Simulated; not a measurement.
# SnSi2H2ClF at 2 levels of theory: results, times and hardware

SnSi2H2ClF (SMILES F[SiH]=[Sn]=[SiH]Cl) has 7 atoms, and is taken here as neutral and with spin multiplicity 1. A run at the r²SCAN-D4/def2-SVP level (104 basis functions) finished in 2.0 s, on 2 threads of an Intel Xeon Platinum 8259CL (Cascade Lake). Every run below took under ten seconds.

Neighbour distances: Sn–Si 2.45 Å, Si–Cl 2.03 Å, Si–F 1.62 Å, Si–H 1.46 to 1.47 Å. Single points, computed with an electronic-structure code. Each one ran with 2 threads of an Intel Xeon Platinum 8259CL (Cascade Lake).
- r²SCAN-D4 (def2-SVP, 104 functions; no search from other starts; core potential): 2.0 s; energy −1354.13078 hartree, HOMO–LUMO gap 1.82 eV
- HF (STO-3G, 61 functions): 1.2 s; energy −7088.22820 hartree

No ratio is drawn from the two times, since the runs differ in settings.

The r²SCAN-D4/def2-SVP run was launched with `dft run input.yaml --threads 2 --pin off --max-ram 4350MiB --events-out events.jsonl --progress --plain --runs-dir runs`.

Each time is the wall time of a single run on a shared host, where other jobs can slow it. The program was a development build of December 2026, and later builds may differ in speed. Unless noted, its times include a search for a lower state from other starts. Results belong to these settings; their convergence is not shown here.
